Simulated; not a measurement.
# EuZn2Ge2: results and run times by method

The system is a crystal of composition EuZn2Ge2. A relaxation of cell and atoms at the r²SCAN level (5 atoms, 10×10×10 k mesh) needed 43 s, on 8 threads of an Intel Xeon 6975P-C (Granite Rapids). Every run below took under five minutes.

Starting cell: 5 atoms, space group I4/mmm, edges of 6.135 Å, angles of 138.8°, 138.8° and 59.6°, 19.80 Å³ per atom. Relaxations of cell and atoms, run with an electronic-structure code. Further output: populations. Settings: a 10×10×10 k mesh; spin-polarised.

| Method | Basis | Relaxed volume (Å³/atom) | Gap (eV) | Net moment (μB) | Wall time | Hardware | Notes |
| --- | --- | --- | --- | --- | --- | --- | --- |
| PBE | PAW, 420 eV | 20.07 | none | 6.98 | 1.7 min | 8 threads, Intel Xeon Platinum 8259CL (Cascade Lake) | also fields on a grid |
| PBEsol | PAW, 420 eV | 18.86 | none | 6.93 | 85 s | 8 threads, Intel Xeon Platinum 8259CL (Cascade Lake) |  |
| r²SCAN | PAW, 500 eV | 19.53 | none | 6.97 | 43 s | 8 threads, Intel Xeon 6975P-C (Granite Rapids) |  |

No ratio to PBE is drawn for r²SCAN, since the runs differ in hardware and settings.

The r²SCAN run was launched with `dft run input.yaml --threads 8 --pin off --max-ram 14336MiB --backend cpu --events-out ev --progress --plain --runs-dir out`.

Each time is the wall time of a single run on a host shared with other jobs, which makes it rough. The program was a development build of December 2026, and later builds may differ in speed. Some runs may not have reached the lowest state. Results belong to these settings; their convergence is not shown here.
